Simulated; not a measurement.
# The cost of calculations on BSiH4OF

BSiH4OF (SMILES F[BH2-][O+]=[SiH2]) has 8 atoms, and is taken here as neutral and with spin multiplicity 1. A run at the r²SCAN-D4/def2-SVP level (80 basis functions) needed 1.1 s, on 2 threads of an Intel Xeon at 2.7 GHz. Every run below took under ten seconds.

Neighbour distances include: Si–O 1.53 Å, B–F 1.39 Å, B–O 1.60 Å, Si–H 1.45 Å. Single points, run with an electronic-structure code. Hardware for each run: 2 threads of an Intel Xeon at 2.7 GHz.
- r²SCAN-D4 (def2-SVP, 80 functions; no search from other starts): 1.1 s; energy −491.46668 hartree
- HF (STO-3G, 28 functions): 0.14 s; energy −484.17923 hartree

No ratio is drawn from the two times, since the runs differ in settings.

The r²SCAN-D4/def2-SVP run was launched with `dft run input.yaml --threads 2 --pin off --max-ram 4350MiB --events-out events.jsonl --progress --plain --runs-dir runs`.

Each time is the wall time of a single run on a host shared with other jobs, which makes it rough. The times of the program are those of a development build of December 2026. Unless noted, its times include a search for a lower state from other starts. The results hold for the settings shown, and need not be converged.
